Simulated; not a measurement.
# The cost of calculations on CuCd15Si16P32

The system is a supercell of composition CuCd15Si16P32 with a charge of −1 per cell. A run at the HSE06 level (64 atoms, 1×1×1 shifted k mesh) finished in 33 s, on one NVIDIA GB300 GPU and 8 threads of an Arm Neoverse V2.

Cell: 64 atoms, edges of 11.289, 11.289 and 10.501 Å, angles of 90°, 20.91 Å³ per atom. Single point with forces, populations and analysis of states, run with an electronic-structure code. Settings: plane waves to 420 eV with PAW; a 1×1×1 shifted k mesh; no spin polarisation; symmetry off. HSE06 took 33 s on one NVIDIA GB300 GPU and 8 threads of an Arm Neoverse V2. Result: gap 2.44 eV, largest force 0.485 eV/Å.

Starting cell: 64 atoms, edges of 11.289, 11.289 and 10.501 Å, angles of 90°, 20.91 Å³ per atom. Its atoms' positions may differ from those above. Relaxation of the atoms, run with an electronic-structure code. Further output: populations. Settings: plane waves to 420 eV with PAW; a 1×1×1 shifted k mesh; no spin polarisation; symmetry off. PBEsol took 6.8 s on one NVIDIA GB300 GPU and 8 threads of an Arm Neoverse V2. Result: gap 1.62 eV.

The HSE06 run was launched with `dft run in.yaml --threads 8 --pin off --max-ram 118750MiB --runs-dir r --events-out ev --progress --plain --backend cuda --devices 0,`.

Times are wall-clock times, each measured once on a shared host, where other jobs can slow it. Other jobs may have used the GPU too. The program was a development build of December 2026, and later builds may differ in speed. Gaps lie between the cell's highest filled and lowest empty level on the k mesh. Results belong to these settings; their convergence is not shown here.
